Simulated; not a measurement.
# C3H5Cl3Si at 2 levels of theory: results, times and hardware

C3H5Cl3Si (SMILES CC(=CCl)[SiH](Cl)Cl) has 12 atoms, and is taken here as neutral and with spin multiplicity 1. A run at the r²SCAN-D4/def2-SVP level (139 basis functions) finished in 4.5 s, on 2 threads of an Arm Neoverse V1. Every run below took under ten seconds.

Neighbour distances include: Si–Cl 2.02 Å, C–Cl 1.72 Å, Si–C 1.90 Å, C–C 1.33 to 1.50 Å. Single points, run with an electronic-structure code. Each one ran with 2 threads of an Arm Neoverse V1.

| Method | Basis | Energy (hartree) | HOMO–LUMO gap (eV) | Wall time | Notes |
| --- | --- | --- | --- | --- | --- |
| r²SCAN-D4 | def2-SVP (139 functions) | −1786.72010 | 4.97 | 4.5 s | no search from other starts |
| HF | STO-3G (56 functions) | −1764.56085 | – | 0.47 s |  |

No ratio is drawn from the two times, since the runs differ in settings.

The r²SCAN-D4/def2-SVP run was launched with `dft run input.yaml --threads 2 --pin off --max-ram 6090MiB --events-out events.jsonl --progress --plain --runs-dir runs`.

Times are wall-clock times, each measured once on a shared host, where other jobs can slow it. The program was a development build of December 2026, and later builds may differ in speed. Unless noted, its times include a search for a lower state from other starts. Results belong to these settings; their convergence is not shown here.
